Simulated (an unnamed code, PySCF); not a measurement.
# C10H14O: results and run times by method

C10H14O has 25 atoms, and is taken here with a charge of +1 and with spin multiplicity 2.

Neighbour distances: C–O 1.36 Å, C–C 1.38 to 1.53 Å, O–H 0.96 Å, C–H 1.08 to 1.09 Å. Single point with forces, computed with the unnamed code. Settings: def2-TZVPP (537 functions); unrestricted; density fitting. B97M-V took 15 s on one NVIDIA H100 GPU and 4 threads of an AMD EPYC 7R13 (Zen 3). Result: energy −464.61528 hartree.

Another geometry was used too. Neighbour distances: C–O 1.30 Å, C–C 1.37 to 1.55 Å, O–H 0.97 Å, C–H 1.09 to 1.10 Å. Single point, computed with PySCF 2.14.0 (with in-house routines). Settings: ma-def2-SVP (268 functions); unrestricted; density fitting; continuum solvent, acetonitrile; ωB97X-D3(BJ). Result: energy −464.42213 hartree.

The B97M-V/def2-TZVPP run was launched with `dft run in.yaml --threads 4 --pin off --events-out ev --progress --plain --max-ram 66560MiB --backend cuda --devices 0, --max-vram 37GiB`.

Times are wall-clock times, each measured once on a host shared with other jobs, which makes it rough. Other jobs may have used the GPU too. The unnamed code was a development build of December 2026, and later builds may differ in speed. Unless noted, its times include a search for a lower state from other starts. The results hold for the settings shown, and need not be converged.
